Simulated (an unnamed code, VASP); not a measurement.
# How long does HSE06 take for K8Ta8O25?

The system is a supercell of composition K8Ta8O25. A run at the HSE06 level (41 atoms, 1×1×1 shifted k mesh) took 76 s in the unnamed code, on 7 threads of an Arm Neoverse V2.

Cell: 41 atoms, edges of 7.971 Å, angles of 90°, 12.35 Å³ per atom. Single points with forces, populations and analysis of states, computed with the unnamed code. Settings: a 1×1×1 shifted k mesh; no spin polarisation; symmetry off.
- PBE (plane waves to 420 eV with PAW): 6.3 s on one NVIDIA H100 GPU and 2 threads of an AMD EPYC 7R13 (Zen 3); gap 2.82 eV, largest force 0.347 eV/Å
- r²SCAN (plane waves to 500 eV with PAW): 6.9 s on one NVIDIA H100 GPU and 2 threads of an AMD EPYC 7R13 (Zen 3); gap 3.20 eV, largest force 0.035 eV/Å
- HSE06 (plane waves to 420 eV with PAW): 76 s on 7 threads of an Arm Neoverse V2; gap 4.28 eV, largest force 0.647 eV/Å

No ratio to PBE is drawn for r²SCAN or HSE06, since the runs differ in hardware or settings. The gap is 1.46 eV wider with HSE06 than with PBE.

Another structure of this composition: 41 atoms, edges of 8.046 Å, angles of 90°, 12.71 Å³ per atom. Single points with forces and stress, run with VASP 6.6.1. Settings: plane waves to 520 eV with PAW (K_sv, O, Ta_pv); a 1×1×1 k mesh; no spin polarisation.
- PBE: gap 3.17 eV, pressure 6.8 GPa, largest force 0.238 eV/Å
- PBE0 (PRECFOCK = Fast): gap 5.44 eV, pressure 0.3 GPa, largest force 0.721 eV/Å

The gap is 2.27 eV wider with PBE0 than with PBE.

The HSE06 run was launched with `dft run in.yaml --threads 7 --pin off --max-ram 13300MiB --runs-dir r --events-out ev --progress --plain`.

Times are wall-clock times, each measured once on a host shared with other jobs, which makes it rough. Other jobs may have used the GPU too. The times of the unnamed code are those of a development build of December 2026. Gaps lie between the cell's highest filled and lowest empty level on the k mesh. The 1×1×1 mesh is coarse, and a denser one would cost more. Results belong to these settings; their convergence is not shown here.
